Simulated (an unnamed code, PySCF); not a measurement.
# YNH2Cl2: results and run times by method

YNH2Cl2 has 6 atoms, and is taken here as neutral and with spin multiplicity 1. A run at the CCSD(T)/def2-TZVPP level (199 basis functions) took 8.6 min in PySCF, on 2 threads of an Intel Xeon 6975P-C (Granite Rapids). Every run below took under ten minutes.

Neighbour distances: Y–Cl 2.46 Å, Y–N 2.10 Å, N–H 1.01 Å. Single points, run with PySCF 2.14.0. Settings: def2-TZVPP (199 functions); density fitting; core potential. Hardware for each run: 2 threads of an Intel Xeon 6975P-C (Granite Rapids).

| Method | Energy (hartree) | Correlation energy (hartree) | HOMO–LUMO gap (eV) | Dipole (D) | Wall time | Notes |
| --- | --- | --- | --- | --- | --- | --- |
| PBE-D4 | −1014.51810 | – | 3.37 | 2.76 | 17 s |  |
| SVWN5 | −1011.42481 | – | 3.35 | 2.81 | 9.0 s |  |
| r²SCAN-D4 | −1014.88380 | – | 4.04 | 2.77 | 16 s |  |
| B3LYP-D4 | −1015.00985 | – | 4.88 | 2.73 | 11 s |  |
| PBE0-D4 | −1014.58123 | – | 5.46 | 2.75 | 8.7 s |  |
| ωB97M-V | −1014.81527 | – | 9.22 | 2.67 | 43 s |  |
| B2PLYP | −1014.57594 | – | – | – | 9.9 s | 11 frozen orbitals |
| MP2 | −1013.63720 | −0.84484 | – | – | 2.8 s | 11 frozen orbitals |
| CCSD(T) | −1013.71277 | −0.92042 | – | – | 8.6 min | 11 frozen orbitals |

At the same numerical settings on the same kind of machine, ωB97M-V took about 2.5 times as long as PBE-D4, B2PLYP about 0.58 times and CCSD(T) about 30 times. A ratio under one can come from fewer iterations or a quieter host. No ratio to PBE-D4 is drawn for MP2, because of a very short run. MP2 gives 92 % of the correlation energy of CCSD(T).

Neighbour distances: Y–Cl 2.46 Å, Y–N 2.10 Å, N–H 1.01 Å. Single points, run with the unnamed code. Settings: def2-SVP (91 functions); core potential. Hardware for each run: 1 thread of an AMD EPYC 9R45 (Zen 5).

| Method | Energy (hartree) | Correlation energy (hartree) | HOMO–LUMO gap (eV) | Notes |
| --- | --- | --- | --- | --- |
| PBE | −1014.12089 | – | 3.29 |  |
| r²SCAN | −1014.49646 | – | 3.95 |  |
| HF | −1012.40602 | – | 11.04 |  |
| PBE0 | −1014.18931 | – | 5.38 |  |
| MP2 | −1013.01282 | −0.60680 | – | 11 frozen orbitals |
| CCSD(T) | −1013.06478 | −0.65876 | – | 11 frozen orbitals |

MP2 gives 92 % of the correlation energy of CCSD(T).

The CCSD(T)/def2-TZVPP run was launched with `python input.py`.

Each time is the wall time of a single run on a shared host, where other jobs can slow it. The unnamed code was a development build of December 2026. Results belong to these settings; their convergence is not shown here.
